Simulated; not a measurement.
# The cost of calculations on GaAlH4Cl

GaAlH4Cl has 7 atoms, and is taken here with a charge of −1 and with spin multiplicity 1. A run at the CCSD(T)/def2-SVPD level (121 basis functions) needed 9.3 s, on 2 threads of an Arm Neoverse V2. Every run below took under ten seconds.

Neighbour distances: Ga–Cl 2.42 Å, Ga–Al 2.90 Å, Al–H 1.61 to 1.67 Å. Single points, run with an electronic-structure code. Each run used 2 threads of an Arm Neoverse V2.

| Method | Basis | Energy (hartree) | Correlation energy (hartree) | HOMO–LUMO gap (eV) | Wall time | Notes |
| --- | --- | --- | --- | --- | --- | --- |
| PBE0 | def2-TZVPD (179 functions) | −2629.49620 | – | 5.07 | 4.8 s | also forces |
| MP2 | def2-TZVPPD (221 functions) | −2627.63904 | −0.53150 | – | 4.2 s | 19 frozen orbitals |
| CCSD(T) | def2-SVPD (121 functions) | −2627.13678 | −0.51135 | – | 9.3 s | 19 frozen orbitals |

No ratio to PBE0/def2-TZVPD is drawn for MP2/def2-TZVPPD or CCSD(T)/def2-SVPD, since the runs differ in settings.

The CCSD(T)/def2-SVPD run was launched with `dft run input.yaml --threads 2 --pin off --max-ram 4350MiB --events-out events.jsonl --progress --plain --runs-dir runs`.

Times are wall-clock times, each measured once on a shared host, where other jobs can slow it. The times of the program are those of a development build of December 2026. Unless noted, its times include a search for a lower state from other starts. The results hold for the settings shown, and need not be converged.
